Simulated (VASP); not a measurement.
# How long does r²SCAN take for CTe?

The system is a crystal of composition CTe. A run at the r²SCAN level (2 atoms, 13×13×13 k mesh) finished in 2.1 min in VASP, with 1 MPI rank on an Intel Xeon Platinum 8259CL (Cascade Lake). Every run below took under five minutes.

Cell: 2 atoms, space group Fm-3m, edges of 3.536 Å, angles of 60°, 15.63 Å³ per atom. Single points, run with VASP 6.6.1. Settings: a 13×13×13 k mesh; no spin polarisation. Each one ran with 1 MPI rank on an Intel Xeon Platinum 8259CL (Cascade Lake).
- LDA (plane waves to 600 eV with PAW (C, Te)): 40 s; no gap, pressure −6.5 GPa
- PBE (plane waves to 600 eV with PAW (C, Te)): 36 s; no gap, pressure −0.3 GPa
- r²SCAN (plane waves to 660 eV with PAW (C, Te)): 2.1 min; no gap, pressure −1.0 GPa

No ratio to PBE is drawn for r²SCAN, since the runs differ in settings. The time of r²SCAN includes a first step with PBE, which took 36 s.

Each step of the r²SCAN run was launched with `mpirun -np 1 vasp_std > vasp.out`.

Times are wall-clock times, each measured once on a shared host, where other jobs can slow it. The results hold for the settings shown, and need not be converged.
